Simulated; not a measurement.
# La6Nb2Al8O24 at 2 levels of theory: results, times and hardware

The system is a supercell of composition La6Nb2Al8O24. A run at the HSE06 level (40 atoms, 1×1×1 shifted k mesh) took 37 s, on one NVIDIA H100 GPU and 2 threads of an AMD EPYC 7R13 (Zen 3).

Cell: 40 atoms, edges of 7.544 Å, angles of 90°, 10.73 Å³ per atom. Single point with forces, populations and analysis of states, run with an electronic-structure code. Settings: plane waves to 420 eV with PAW; a 1×1×1 shifted k mesh; no spin polarisation; symmetry off. HSE06 took 37 s on one NVIDIA H100 GPU and 2 threads of an AMD EPYC 7R13 (Zen 3). Result: gap 2.61 eV, largest force 0.218 eV/Å.

Starting cell: 40 atoms, edges of 7.544 Å, angles of 90°, 10.73 Å³ per atom. Its atoms' positions may differ from those above. Relaxation of the atoms, computed with an electronic-structure code. Further output: populations. Settings: plane waves to 420 eV with PAW; a 1×1×1 shifted k mesh; no spin polarisation; symmetry off. PBEsol took 62 s on one NVIDIA H100 GPU and 2 threads of an AMD EPYC 7R13 (Zen 3). Result: gap 1.16 eV.

The HSE06 run was launched with `dft run in.yaml --threads 2 --pin off --max-ram 19000MiB --runs-dir r --events-out ev --progress --plain --backend cuda --devices 0, --max-vram 18GiB`.

Times are wall-clock times, each measured once on a shared host, where other jobs can slow it. Other jobs may have used the GPU too. The times of the program are those of a development build of December 2026. Gaps lie between the cell's highest filled and lowest empty level on the k mesh. The 1×1×1 mesh is coarse, and a denser one would cost more. The results hold for the settings shown, and need not be converged.
